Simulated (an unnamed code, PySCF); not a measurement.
# CH8OSSi2 at 11 levels of theory: results, times and hardware

CH8OSSi2 (SMILES CO[SiH2]S[SiH3]) has 13 atoms, and is taken here as neutral and with spin multiplicity 1. A run at the CCSD(T)/def2-TZVPP level (300 basis functions) took 3.4 s in the unnamed code, on one NVIDIA H100 GPU and 2 threads of an AMD EPYC 7R13 (Zen 3).

Neighbour distances include: Si–S 2.12 to 2.14 Å, Si–O 1.64 Å, C–O 1.41 Å, Si–H 1.48 to 1.49 Å. Single points, computed with the unnamed code. Each one ran with one NVIDIA H100 GPU and 2 threads of an AMD EPYC 7R13 (Zen 3).

| Method | Basis | Energy (hartree) | Correlation energy (hartree) | HOMO–LUMO gap (eV) | Dipole (D) | Wall time | Notes |
| --- | --- | --- | --- | --- | --- | --- | --- |
| PBE-D4 | def2-TZVPP (300 functions) | −1094.86858 | – | 5.47 | 1.92 | 5.5 s | also forces |
| r²SCAN-D4 | def2-TZVPP (300 functions) | −1095.33828 | – | 6.13 | 2.01 | 5.0 s | also forces |
| B3LYP-D4 | def2-TZVPP (300 functions) | −1095.56456 | – | 7.08 | 2.01 | 3.1 s | also forces |
| PBE0-D4 | def2-TZVPP (300 functions) | −1094.97100 | – | 7.52 | – | 2.5 s |  |
| ωB97X-V | def2-TZVPP (300 functions) | −1095.29290 | – | 11.88 | – | 3.2 s |  |
| B2PLYP | def2-TZVPP (300 functions) | −1095.01948 | – | – | – | 4.5 s | 17 frozen orbitals |
| MP2 | def2-QZVPP (564 functions) | −1093.89626 | −0.90422 | – | – | 4.8 s | 17 frozen orbitals |
| CCSD(T) | def2-TZVPP (300 functions) | −1093.89469 | −0.93792 | – | – | 3.4 s | 17 frozen orbitals |

No ratio to PBE-D4/def2-TZVPP is drawn for the higher levels, because of different settings or a GPU on a shared host.

Another geometry was used too. Neighbour distances include: Si–S 2.14 Å, Si–O 1.63 Å, C–O 1.41 Å, Si–H 1.48 to 1.49 Å. Single points, computed with PySCF 2.14.0. Each run used 1 thread of an Intel Xeon at 2.7 GHz.

| Method | Basis | Energy (hartree) | HOMO–LUMO gap (eV) | Dipole (D) | Notes |
| --- | --- | --- | --- | --- | --- |
| r²SCAN | aug-cc-pVDZ (199 functions) | −1095.25404 | 6.03 | 1.58 | also forces |
| HF | def2-SVP (122 functions) | −1092.46683 | 14.18 | 2.06 | also forces |
| PBE0 | def2-SVP (122 functions) | −1094.47527 | 7.85 | 1.82 | also forces |
| B2PLYP | def2-TZVP (221 functions) | −1095.01069 | – | – | 17 frozen orbitals |

The CCSD(T)/def2-TZVPP run was launched with `dft run in.yaml --threads 2 --pin off --events-out ev --progress --plain --max-ram 32768MiB --backend cuda --devices 0, --max-vram 18GiB`.

Times are wall-clock times, each measured once on a host shared with other jobs, which makes it rough. Other jobs may have used the GPU too. The unnamed code was a development build of December 2026, and later builds may differ in speed. Unless noted, its times include a search for a lower state from other starts. The results hold for the settings shown, and need not be converged.
